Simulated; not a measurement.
# What PBE and CCSD(T) cost for C3H10NS3V

C3H10NS3V has 18 atoms, and is taken here as neutral and with spin multiplicity 1. A run at the CCSD(T)/def2-SVP level (191 basis functions) finished in 67 s, on 4 threads of an Intel Xeon 6975P-C (Granite Rapids), building on an earlier run. Every run below took under five minutes.

Neighbour distances include: V–S 2.21 Å, V–N 1.59 Å, C–S 1.82 Å, N–H 1.02 Å. Single points, computed with an electronic-structure code. Settings: no search from other starts. Each run used 4 threads of an Intel Xeon 6975P-C (Granite Rapids).

| Method | Basis | Energy (hartree) | Correlation energy (hartree) | HOMO–LUMO gap (eV) | Dipole (D) | Wall time | Notes |
| --- | --- | --- | --- | --- | --- | --- | --- |
| PBE-D4 | def2-TZVP (340 functions) | −2312.96747 | – | 2.52 | – | 4.1 s | started from an earlier run |
| revPBE-D4 | def2-TZVP (340 functions) | −2313.59750 | – | 2.53 | – | 4.1 s | started from an earlier run |
| r²SCAN-D4 | def2-TZVP (340 functions) | −2313.69536 | – | 2.74 | – | 8.0 s | started from an earlier run |
| HF | 6-31G (122 functions) | −2308.98474 | – | 10.47 | – | 1.8 s |  |
| B3LYP | def2-mTZVP (205 functions) | −2313.89922 | – | – | 4.26 | 4.7 s | also forces |
| BHLYP-D4 | def2-TZVP (340 functions) | −2313.67233 | – | 6.25 | – | 15 s | started from an earlier run |
| PBE0-D4 | def2-TZVP (340 functions) | −2313.04343 | – | 4.33 | – | 11 s | started from an earlier run |
| MP2 | def2-TZVP (340 functions) | −2311.27045 | −1.88966 | – | – | 15 s | 24 frozen orbitals; started from an earlier run |
| RPA@PBE | def2-TZVP (340 functions) | −2312.07875 | −2.84190 | – | – | 13 s | 24 frozen orbitals; started from an earlier run |
| CCSD(T) | def2-SVP (191 functions) | −2310.24434 | −1.61142 | – | – | 67 s | 24 frozen orbitals; started from an earlier run |

No ratio to PBE-D4/def2-TZVP is drawn for the higher levels, because of different settings or a start from an earlier run.

The CCSD(T)/def2-SVP run was launched with `dft run in.yaml --threads 4 --pin off --events-out ev --progress --plain --max-ram 4787MiB`.

Times are wall-clock times, each measured once on a shared host, where other jobs can slow it. The times of the program are those of a development build of December 2026. Results belong to these settings; their convergence is not shown here.
